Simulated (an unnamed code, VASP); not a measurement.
Na2ICl: results and run times by method

The system is a crystal of composition Na2ICl. A run at the G₀W₀@PBE level (4 atoms, 4×4×4 k mesh) took 41 min in VASP, with 1 MPI rank on an AMD EPYC (Zen 5).

Cell: 4 atoms, space group R-3m, edges of 7.403 Å, angles of 33.6°, 27.71 Å³ per atom. Single points, run with VASP 6.6.1. Settings: no spin polarisation.

Method       Basis                                k mesh  Gap (eV)  Pressure (GPa)  Largest force (eV/Å)  Wall time  Hardware                                                Notes
PBE          PAW (Cl, I, Na_pv), 520 eV           6×6×6   3.19      0.7             0.001                 4.4 min    1 MPI rank, AMD EPYC 7R43 (Zen 3)                       also forces, stress and fields on a grid
r²SCAN       PAW (Cl, I, Na_pv), 520 eV           6×6×6   3.88      −0.1            0.006                 24 min     1 MPI rank, AMD EPYC 7R43 (Zen 3)                       also forces, stress and fields on a grid
HSE06        PAW (Cl, I, Na_pv), 400 eV           4×4×4   4.22      0.2             0.008                 76 min     1 MPI rank, AMD EPYC (Zen 5)                            also forces and stress
G₀W₀@LDA     PAW (Cl_GW, I_GW, Na_sv_GW), 500 eV  4×4×4   4.88      –               –                     24 min     1 MPI rank, AMD EPYC (Zen 5)                            79 bands; screening to 60 eV; PRECFOCK = Fast
G₀W₀@PBE     PAW (Cl_GW, I_GW, Na_sv_GW), 500 eV  4×4×4   5.22      –               –                     41 min     1 MPI rank, AMD EPYC (Zen 5)                            196 bands; screening to 80 eV; PRECFOCK = Fast
G₀W₀@PBEsol  PAW (Cl_GW, I_GW, Na_sv_GW), 500 eV  2×2×2   4.90      –               –                     4.0 min    1 MPI rank, Intel Xeon Platinum 8559C (Emerald Rapids)  79 bands; screening to 100 eV; PRECFOCK = Fast

No ratio to PBE is drawn for the higher levels, because of different hardware or settings or possibly different loads on the hosts. The gap is 0.69 eV wider with r²SCAN than with PBE. The 4.88 eV of G₀W₀@LDA is a quasiparticle gap; its starting point has 2.85 eV. The times of r²SCAN and HSE06 include a first step with PBE, which took 3.5 min and 30 s. Of the 4.0 min for G₀W₀@PBEsol, the GW step itself took 52 s. A busy host probably lengthened the runs of PBE and r²SCAN.

The cell is the same as above. Single points, run with the unnamed code. Settings: no spin polarisation.

Method    Basis        k mesh  Gap (eV)  Pressure (GPa)  Largest force (eV/Å)  Notes
PBE       PAW, 420 eV  8×8×8   3.20      0.8             0.000                 also forces, stress and bands on a path
r²SCAN    PAW, 500 eV  6×6×6   3.87      0.0             0.005                 also forces and stress
HSE06     PAW, 420 eV  4×4×4   4.23      0.4             0.007                 also forces, stress, bands on a path and fields on a grid
G₀W₀@PBE  PAW, 420 eV  4×4×4   5.36      –               –                     416 empty bands; screening to 140 eV; contour deformation

No ratio to PBE is drawn for r²SCAN, HSE06 or G₀W₀@PBE, since the runs differ in hardware or settings. The 5.36 eV of G₀W₀@PBE is a quasiparticle gap; its starting point has 3.19 eV.

Starting cell: 4 atoms, space group R-3m, edges of 7.512 Å, angles of 33.5°, 28.70 Å³ per atom. Relaxation of cell and atoms, run with the unnamed code. Settings: plane waves to 500 eV with PAW; a 6×6×6 k mesh; no spin polarisation; r²SCAN. Result: relaxed volume 27.71 Å³/atom, gap 3.87 eV.

Each step of the G₀W₀@PBE (VASP) run was launched with:
    mpirun -np 1 vasp_std > vasp.out

Each time is the wall time of a single run on a shared host, where other jobs can slow it. Gaps are read on the k mesh, which can miss the band edges. The 2×2×2 mesh is coarse, and a denser one would cost more. Results belong to these settings; their convergence is not shown here.
